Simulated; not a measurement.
# The cost of calculations on Ca5P3O12F

The system is a periodic cell of composition Ca5P3O12F. A run at the r²SCAN level (42 atoms, 3×3×3 k mesh) took 4.7 min, on 1 thread of an Arm Neoverse V1. Every run below took under five minutes.

Cell: 42 atoms, space group P6_3, edges of 9.475, 9.475 and 6.940 Å, angles of 90°, 90° and 120°, 12.85 Å³ per atom. Single points with forces, stress, populations and field gradients, computed with an electronic-structure code. Settings: a 3×3×3 k mesh; no spin polarisation. Each run used 1 thread of an Arm Neoverse V1.
- PBE (plane waves to 420 eV with PAW): 2.6 min; gap 5.53 eV, pressure 0.2 GPa, largest force 0.161 eV/Å
- r²SCAN (plane waves to 500 eV with PAW): 4.7 min; gap 6.19 eV, pressure −4.4 GPa, largest force 0.511 eV/Å

No cost ratio is given, since the runs differ in settings.

The r²SCAN run was launched with `dft run input.yaml --threads 1 --pin off --max-ram 2560MiB --backend cpu --events-out ev --progress --plain --runs-dir out`.

Each time is the wall time of a single run on a host shared with other jobs, which makes it rough. The program was a development build of December 2026, and later builds may differ in speed. Gaps are read on the k mesh, which can miss the band edges. The results hold for the settings shown, and need not be converged.
